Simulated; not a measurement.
# The cost of calculations on SiN2H4Se

SiN2H4Se (SMILES N[Si](N)=[Se]) has 8 atoms, and is taken here as neutral and with spin multiplicity 1. A run at the CCSD(T)/def2-SVP level (98 basis functions) needed 13 s, on 2 threads of an Intel Xeon at 2.5 GHz (Skylake/Cascade Lake). Every run below took under a minute.

Neighbour distances: Si–Se 2.11 Å, Si–N 1.71 Å, N–H 1.02 Å. Single points, run with an electronic-structure code. Each run used 2 threads of an Intel Xeon at 2.5 GHz (Skylake/Cascade Lake).

| Method | Basis | Energy (hartree) | Correlation energy (hartree) | HOMO–LUMO gap (eV) | Dipole (D) | Wall time | Notes |
| --- | --- | --- | --- | --- | --- | --- | --- |
| PBE0 | def2-TZVPD (210 functions) | −2802.58816 | – | 5.57 | 5.21 | 14 s | also forces |
| MP2 | def2-TZVPP (208 functions) | −2800.97446 | −0.80205 | – | – | 11 s | 16 frozen orbitals |
| CCSD(T) | def2-SVP (98 functions) | −2800.32960 | −0.70126 | – | – | 13 s | 16 frozen orbitals |

No ratio to PBE0/def2-TZVPD is drawn for MP2/def2-TZVPP or CCSD(T)/def2-SVP, since the runs differ in settings.

Another geometry was used too. Neighbour distances: Si–Se 2.11 Å, Si–N 1.70 Å, N–H 1.00 to 1.01 Å. Single point, computed with an electronic-structure code. Settings: def2-SVP (98 functions); no search from other starts. r²SCAN-D4 took 3.3 s on 2 threads of an Intel Xeon at 2.5 GHz (Skylake/Cascade Lake). Result: energy −2802.49364 hartree, HOMO–LUMO gap 4.78 eV.

The CCSD(T)/def2-SVP run was launched with `dft run input.yaml --threads 2 --pin off --max-ram 4350MiB --events-out events.jsonl --progress --plain --runs-dir runs`.

Times are wall-clock times, each measured once on a host shared with other jobs, which makes it rough. The times of the program are those of a development build of December 2026. Unless noted, its times include a search for a lower state from other starts. Results belong to these settings; their convergence is not shown here.
